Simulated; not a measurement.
# How long does HSE06 take for C2H6Al2?

C2H6Al2 has 10 atoms, and is taken here with a charge of −1 and with spin multiplicity 2. A run at the HSE06/def2-mTZVP level (100 basis functions) needed 9.0 s, on 2 threads of an Arm Neoverse V1. Every run below took under a minute.

Neighbour distances include: Al–Al 2.53 Å, Al–C 1.86 to 2.09 Å, C–C 1.52 Å, Al–H 1.57 to 1.78 Å. Single point with forces, run with an electronic-structure code. Settings: def2-mTZVP (100 functions); restricted open-shell. HSE06 took 9.0 s on 2 threads of an Arm Neoverse V1. Result: energy −564.28793 hartree.

Another geometry was used too. Neighbour distances include: Al–Al 2.48 Å, Al–C 1.82 to 2.08 Å, C–C 1.62 Å, Al–H 1.54 to 1.70 Å. The geometry need not be a minimum. Single point with forces, computed with an electronic-structure code. Settings: pcseg-2 (212 functions); unrestricted. PBE-D3(BJ) took 14 s on 2 threads of an Arm Neoverse V1. Result: energy −564.28168 hartree.

The HSE06/def2-mTZVP run was launched with `dft run in.yaml --threads 2 --pin off --events-out ev --progress --plain --max-ram 4352MiB`.

Each time is the wall time of a single run on a shared host, where other jobs can slow it. The program was a development build of December 2026, and later builds may differ in speed. Unless noted, its times include a search for a lower state from other starts. The results hold for the settings shown, and need not be converged.
